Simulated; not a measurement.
# How long does CCSD(T) take for Be6?

Be6 has 6 atoms, and is taken here with a charge of −1 and with spin multiplicity 2. A run at the CCSD(T)/def2-TZVPD level (132 basis functions) finished in 63 s, on 4 threads of an Arm Neoverse V2, building on an earlier run. Every run below took under five minutes.

Neighbour distances: Be–Be 1.88 to 2.33 Å. Single points, computed with an electronic-structure code. Settings: def2-TZVPD (132 functions); unrestricted. Each run used 4 threads of an Arm Neoverse V2.

| Method | Energy (hartree) | Correlation energy (hartree) | Wall time | Notes |
| --- | --- | --- | --- | --- |
| PBE | −88.15190 | – | 4.4 s | no search from other starts; started from an earlier run |
| r²SCAN | −88.27575 | – | 4.4 s | no search from other starts; started from an earlier run |
| PBE0 | −88.17367 | – | 14 s |  |
| CCSD(T) | −88.12311 | −0.52296 | 63 s | no frozen orbitals; no search from other starts; started from an earlier run |

No ratio to PBE is drawn for r²SCAN, PBE0 or CCSD(T), because of different settings or a start from an earlier run. The highest filled level lies above zero in at least one run, where the extra charge is then held only by the finite basis. ⟨S²⟩ of the unrestricted determinant reaches 2.32, against 0.75 for a pure spin state. The T1 diagnostic reaches 0.088, so coupled cluster is less dependable here than usual.

The CCSD(T) run was launched with `dft run in.yaml --threads 4 --pin off --events-out ev --progress --plain --max-ram 3916MiB`.

Each time is the wall time of a single run on a shared host, where other jobs can slow it. The program was a development build of December 2026, and later builds may differ in speed. Unless noted, its times include a search for a lower state from other starts. The results hold for the settings shown, and need not be converged.
